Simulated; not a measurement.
Timings for CH3FOSn: PBE, CCSD(T) and more

CH3FOSn has 7 atoms, and is taken here with a charge of +1 and with spin multiplicity 2. A run at the CCSD(T)/def2-TZVPP level (185 basis functions) needed 19 s, on one NVIDIA H100 GPU and 2 threads of an AMD EPYC 7R13 (Zen 3). Every run below took under five minutes.

Neighbour distances: Sn–F 1.95 Å, Sn–O 1.96 Å, C–O 1.41 Å, C–H 1.09 to 1.10 Å. Single points, run with an electronic-structure code. Settings: unrestricted; core potential.

Method     Basis                       Energy (hartree)  Correlation energy (hartree)  Wall time  Hardware                                            Notes
PBE-D4     def2-TZVPP (185 functions)  −428.86184        –                             11 s       2 threads, AMD EPYC 7R13 (Zen 3)
r²SCAN-D4  def2-TZVPP (185 functions)  −429.05773        –                             20 s       2 threads, AMD EPYC 7R13 (Zen 3)
B3LYP-D4   def2-TZVPP (185 functions)  −429.15957        –                             15 s       2 threads, AMD EPYC 7R13 (Zen 3)
PBE0-D4    def2-TZVPP (185 functions)  −428.85596        –                             15 s       2 threads, AMD EPYC 7R13 (Zen 3)
ωB97M-V    def2-TZVPP (185 functions)  −428.95113        –                             49 s       2 threads, AMD EPYC 7R13 (Zen 3)
B2PLYP     def2-TZVPP (185 functions)  −428.72090        –                             95 s       2 threads, AMD EPYC 7R13 (Zen 3)                    7 frozen orbitals
MP2        def2-QZVPP (343 functions)  −428.28028        −1.17386                      39 s       1 × NVIDIA H100 + 2 threads, AMD EPYC 7R13 (Zen 3)  7 frozen orbitals
CCSD(T)    def2-TZVPP (185 functions)  −428.05077        −0.95778                      19 s       1 × NVIDIA H100 + 2 threads, AMD EPYC 7R13 (Zen 3)  7 frozen orbitals

No ratio to PBE-D4/def2-TZVPP is drawn for the higher levels, because of different hardware or settings or searches for a lower state.

The CCSD(T)/def2-TZVPP run was launched with:
    dft run in.yaml --threads 2 --pin off --events-out ev --progress --plain --max-ram 22528MiB --backend cuda --devices 0, --max-vram 18GiB

Each time is the wall time of a single run on a shared host, where other jobs can slow it. Other jobs may have used the GPU too. The times of the program are those of a development build of December 2026. Unless noted, its times include a search for a lower state from other starts. Results belong to these settings; their convergence is not shown here.
